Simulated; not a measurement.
# C8H14O6Si: results and run times by method

C8H14O6Si has 29 atoms, and is taken here as neutral and with spin multiplicity 3, which need not be its ground state. A run at the PBE0-D4/def2-SVP level (284 basis functions) took 24 s, on 4 threads of an Arm Neoverse V1.

Neighbour distances include: Si–O 1.70 to 1.71 Å, Si–C 1.86 Å, C–O 1.21 to 1.37 Å, C–C 1.50 to 1.54 Å. Single points, run with an electronic-structure code. Settings: def2-SVP (284 functions); unrestricted; no search from other starts. Each one ran with 4 threads of an Arm Neoverse V1.
- PBE-D4 (started from an earlier run): 40 s; energy −1052.48928 hartree
- r²SCAN-D4 (started from an earlier run): 26 s; energy −1053.06373 hartree
- PBE0-D4: 24 s; energy −1052.54094 hartree

No ratio to PBE-D4 is drawn for r²SCAN-D4 or PBE0-D4, because of different settings or a start from an earlier run.

The PBE0-D4 run was launched with `dft run in.yaml --threads 4 --pin off --events-out ev --progress --plain --max-ram 6963MiB`.

Each time is the wall time of a single run on a host shared with other jobs, which makes it rough. The times of the program are those of a development build of December 2026. Results belong to these settings; their convergence is not shown here.
